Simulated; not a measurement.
# Cs3Tl2N: results and run times by method

The system is a crystal of composition Cs3Tl2N. A run at the r²SCAN level (6 atoms, 6×6×8 k mesh) took 3.5 min, on 1 thread of an Arm Neoverse N1. Every run below took under five minutes.

Starting cell: 6 atoms, space group Cmmm, edges of 5.999, 5.999 and 7.589 Å, angles of 90°, 90° and 98.9°, 44.98 Å³ per atom. Relaxation of cell and atoms, computed with an electronic-structure code. Settings: plane waves to 420 eV with PAW; a 3×3×2 k mesh; no spin polarisation. PBE took 65 s on 1 thread of an Arm Neoverse N1. Result: relaxed volume 44.14 Å³/atom, no gap.

Another cell: 6 atoms, space group Cmmm, edges of 9.615, 9.615 and 3.730 Å, angles of 90°, 90° and 137.7°, 38.71 Å³ per atom. Single point with forces and stress, computed with an electronic-structure code. Settings: plane waves to 500 eV with PAW; a 6×6×8 k mesh; no spin polarisation. r²SCAN took 3.5 min on 1 thread of an Arm Neoverse N1. Result: no gap, pressure −1.0 GPa, largest force 0.125 eV/Å.

The r²SCAN run was launched with `dft run input.yaml --threads 1 --pin off --max-ram 2560MiB --backend cpu --events-out ev --progress --plain --runs-dir out`.

Each time is the wall time of a single run on a host shared with other jobs, which makes it rough. The times of the program are those of a development build of December 2026. Results belong to these settings; their convergence is not shown here.
